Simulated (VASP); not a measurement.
# The cost of calculations on CaC2

The system is a periodic cell of composition CaC2. A run at the r²SCAN level (12 atoms, 3×3×5 shifted k mesh) took 15 min in VASP, with 1 MPI rank on an AMD EPYC (Zen 4).

Cell: 12 atoms, space group P-1, edges of 7.270, 7.258 and 3.940 Å, angles of 91.3°, 85.8° and 109.2°, 16.32 Å³ per atom. Single points with forces and stress, run with VASP 6.6.1. Settings: a 3×3×5 shifted k mesh; no spin polarisation.

| Method | Basis | Gap (eV) | Pressure (GPa) | Largest force (eV/Å) | Wall time | Hardware |
| --- | --- | --- | --- | --- | --- | --- |
| LDA | PAW (C, Ca_sv), 520 eV | 2.43 | 12.7 | 16.000 | 6.2 min | 1 MPI rank, Intel Xeon 6975P-C (Granite Rapids) |
| PBE | PAW (C, Ca_sv), 520 eV | 2.71 | 17.9 | 16.588 | 4.5 min | 1 MPI rank, Intel Xeon 6975P-C (Granite Rapids) |
| r²SCAN | PAW (C, Ca_sv), 660 eV | 3.13 | 16.8 | 16.089 | 15 min | 1 MPI rank, AMD EPYC (Zen 4) |

No ratio to PBE is drawn for r²SCAN, since the runs differ in hardware and settings. The forces show that the atoms are well away from equilibrium. The time of r²SCAN includes a first step with PBE, which took 4.8 min.

Each step of the r²SCAN run was launched with `mpirun -np 1 vasp_std > vasp.out`.

Each time is the wall time of a single run on a shared host, where other jobs can slow it. Gaps are read on the k mesh, which can miss the band edges. Results belong to these settings; their convergence is not shown here.
